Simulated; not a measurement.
# MoN3H5O at 11 levels of theory: results, times and hardware

MoN3H5O (SMILES [NH]=[Mo](=[NH])([NH2])[OH]) has 10 atoms, and is taken here as neutral and with spin multiplicity 1. A run at the CCSD(T)/def2-TZVPP level (250 basis functions) finished in 6.0 min, on 4 threads of an Arm Neoverse V1. Every run below took under ten minutes.

Neighbour distances: Mo–O 1.90 Å, Mo–N 1.73 to 1.94 Å, O–H 0.96 Å, N–H 1.01 Å. Single points, run with an electronic-structure code. Settings: core potential. Each run used 4 threads of an Arm Neoverse V1.

| Method | Basis | Energy (hartree) | Correlation energy (hartree) | HOMO–LUMO gap (eV) | Dipole (D) | Wall time | Notes |
| --- | --- | --- | --- | --- | --- | --- | --- |
| LDA | def2-TZVPP (250 functions) | −308.93275 | – | 4.21 | – | 1.4 s |  |
| BLYP-D4 | def2-TZVPP (250 functions) | −310.87477 | – | 4.16 | – | 2.6 s |  |
| B97M-V | def2-TZVPP (250 functions) | −310.86561 | – | 4.65 | – | 11 s |  |
| r²SCAN-D4 | def2-TZVPP (250 functions) | −310.83644 | – | 4.56 | 1.94 | 5.5 s | also forces |
| HSE06-D4 | def2-TZVPP (250 functions) | −310.61419 | – | 5.53 | – | 3.7 s |  |
| PBE0-D4 | def2-TZVPP (250 functions) | −310.62646 | – | 6.31 | – | 3.4 s |  |
| ωB97X-V | def2-TZVPP (250 functions) | −310.76938 | – | 10.77 | – | 9.5 s |  |
| B2PLYP | def2-TZVPP (250 functions) | −310.66128 | – | – | – | 7.0 s | 4 frozen orbitals |
| MP2 | def2-QZVPP (459 functions) | −310.40509 | −1.61447 | – | – | 23 s | 4 frozen orbitals |
| RPA@PBE | def2-TZVPP (250 functions) | −310.84700 | −2.15174 | – | – | 7.0 s | 4 frozen orbitals |
| CCSD(T) | def2-TZVPP (250 functions) | −310.29546 | −1.52162 | – | – | 6.0 min | 4 frozen orbitals |

With matching settings and hardware, B2PLYP/def2-TZVPP took about 4.8 times as long as LDA/def2-TZVPP, RPA@PBE/def2-TZVPP about 4.8 times and CCSD(T)/def2-TZVPP about 250 times. No ratio to LDA/def2-TZVPP is drawn for r²SCAN-D4/def2-TZVPP or MP2/def2-QZVPP, since the runs differ in settings.

The CCSD(T)/def2-TZVPP run was launched with `dft run in.yaml --threads 4 --pin off --events-out ev --progress --plain --max-ram 10444MiB`.

Each time is the wall time of a single run on a shared host, where other jobs can slow it. The program was a development build of December 2026, and later builds may differ in speed. Unless noted, its times include a search for a lower state from other starts. The results hold for the settings shown, and need not be converged.
